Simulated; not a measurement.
# What PBE and CCSD(T) cost for C2H4N

C2H4N (SMILES C[C-]=N) has 7 atoms, and is taken here with a charge of −1 and with spin multiplicity 1. A run at the CCSD(T)/def2-TZVPPD level (179 basis functions) needed 31 s, on 2 threads of an Arm Neoverse V1. Every run below took under a minute.

Neighbour distances: C–N 1.29 Å, C–C 1.52 Å, N–H 1.02 Å, C–H 1.10 to 1.11 Å. Single points, computed with an electronic-structure code. Settings: def2-TZVPPD (179 functions). Each run used 2 threads of an Arm Neoverse V1.
- PBE-D4: 2.0 s; energy −133.19220 hartree
- r²SCAN-D4: 3.6 s; energy −133.27531 hartree
- B3LYP-D4: 1.9 s; energy −133.37361 hartree
- PBE0-D4: 1.8 s; energy −133.19571 hartree, HOMO–LUMO gap 3.43 eV
- ωB97M-V: 6.5 s; energy −133.29810 hartree
- CCSD(T) (3 frozen orbitals): 31 s; energy −133.07883 hartree, correlation energy −0.60696 hartree

With matching settings and hardware, r²SCAN-D4 took about 1.8 times as long as PBE-D4, ωB97M-V about 3.2 times and CCSD(T) about 15 times. The highest filled level lies above zero in at least one run, where the extra charge is then held only by the finite basis.

The CCSD(T) run was launched with `dft run in.yaml --threads 2 --pin off --events-out ev --progress --plain --max-ram 4352MiB`.

Times are wall-clock times, each measured once on a host shared with other jobs, which makes it rough. The program was a development build of December 2026, and later builds may differ in speed. Unless noted, its times include a search for a lower state from other starts. The results hold for the settings shown, and need not be converged.
